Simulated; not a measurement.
# Timings for C4H2Mg: HF and r²SCAN

C4H2Mg (SMILES [CH][C][CH][C][Mg]) has 7 atoms, and is taken here as neutral and with spin multiplicity 3, which need not be its ground state. A run at the r²SCAN-D4/def2-SVP level (84 basis functions) finished in 4.2 s, on 1 thread of an Intel Xeon 6975P-C (Granite Rapids). Every run below took under ten seconds.

Neighbour distances: Mg–C 2.07 Å, C–C 1.20 to 1.42 Å, C–H 1.05 to 1.10 Å. Single points, run with an electronic-structure code. Settings: unrestricted. Hardware for each run: 1 thread of an Intel Xeon 6975P-C (Granite Rapids).
- r²SCAN-D4 (def2-SVP, 84 functions; no search from other starts): 4.2 s; energy −353.20215 hartree
- HF (STO-3G, 31 functions): 0.65 s; energy −347.65703 hartree

No ratio is drawn from the two times, since the runs differ in settings. ⟨S²⟩ of the unrestricted determinant reaches 2.72, against 2.00 for a pure spin state.

The r²SCAN-D4/def2-SVP run was launched with `dft run input.yaml --threads 1 --pin off --max-ram 2610MiB --events-out events.jsonl --progress --plain --runs-dir runs`.

Each time is the wall time of a single run on a shared host, where other jobs can slow it. The program was a development build of December 2026, and later builds may differ in speed. Unless noted, its times include a search for a lower state from other starts. Results belong to these settings; their convergence is not shown here.
